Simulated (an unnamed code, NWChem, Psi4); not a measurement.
# CdClF at 9 levels of theory: results, times and hardware

CdClF (SMILES [F][Cd][Cl]) has 3 atoms, and is taken here as neutral and with spin multiplicity 1.

Neighbour distances: Cd–Cl 2.25 Å, Cd–F 1.93 Å. Single points, run with Psi4 1.11. Settings: core potential.

| Method | Basis | Energy (hartree) | Correlation energy (hartree) | HOMO–LUMO gap (eV) | Dipole (D) | Wall time | Hardware | Notes |
| --- | --- | --- | --- | --- | --- | --- | --- | --- |
| PBE | def2-SVP (63 functions) | −727.32156 | – | 4.41 | 0.35 | 5.1 s | 1 thread, Intel Xeon Platinum 8581C (Emerald Rapids) | also forces |
| M06-L | def2-TZVPP (129 functions) | −728.03220 | – | 5.09 | 0.39 | 6.6 s | 1 thread, AMD EPYC 9B45 (Zen 5) |  |
| HF | def2-SVP (63 functions) | −725.60363 | – | 13.08 | 0.46 | 2.7 s | 1 thread, Intel Xeon 6975P-C (Granite Rapids) | also forces |
| MP2 | def2-SVP (63 functions) | −726.28540 | −0.68178 | – | – | 1.9 s | 1 thread, Intel Xeon 6975P-C (Granite Rapids) | 6 frozen orbitals |
| CCSD | def2-SVP (63 functions) | −726.28391 | −0.68028 | – | – | 7.5 s | 1 thread, Intel Xeon 6975P-C (Granite Rapids) | 6 frozen orbitals |
| CCSD(T) | LANL2DZ (37 functions) | −161.04954 | −0.25174 | – | – | 2.2 s | 1 thread, Intel Xeon Platinum 8581C (Emerald Rapids) | no frozen orbitals; Cartesian functions |

No ratio to PBE/def2-SVP is drawn for the higher levels, since the runs differ in hardware or settings. MP2/def2-SVP gives 100 % of the correlation energy of CCSD/def2-SVP.

The geometry is the same as above. Single point, run with the unnamed code. Settings: def2-QZVPPD (233 functions); core potential; RPA@PBE (6 frozen orbitals) on 2 threads of an Intel Xeon Platinum 8488C (Sapphire Rapids). Result: energy −727.72259 hartree, correlation energy −1.82710 hartree.

The geometry is the same as above. Single points, computed with NWChem 7.3.0. Hardware for each run: 1 thread of an Intel Xeon Platinum 8375C (Ice Lake).

| Method | Basis | Energy (hartree) | Correlation energy (hartree) | Notes |
| --- | --- | --- | --- | --- |
| revPBE | STO-3G (41 functions) | −5966.77571 | – |  |
| PBE0-D3(BJ) | 3-21G | −5999.05059 | – |  |
| MP2 | STO-3G (41 functions) | −5964.37002 | −0.04528 | 20 frozen orbitals |

No ratio to revPBE/STO-3G is drawn for PBE0-D3(BJ)/3-21G or MP2/STO-3G, since the runs differ in settings.

The RPA@PBE/def2-QZVPPD run was launched with `dft run input.yaml --threads 2 --pin off --max-ram 5400MiB --backend cpu --events-out ev --progress --plain --runs-dir out`.

Each time is the wall time of a single run on a host shared with other jobs, which makes it rough. The unnamed code was a development build of December 2026. Results belong to these settings; their convergence is not shown here.
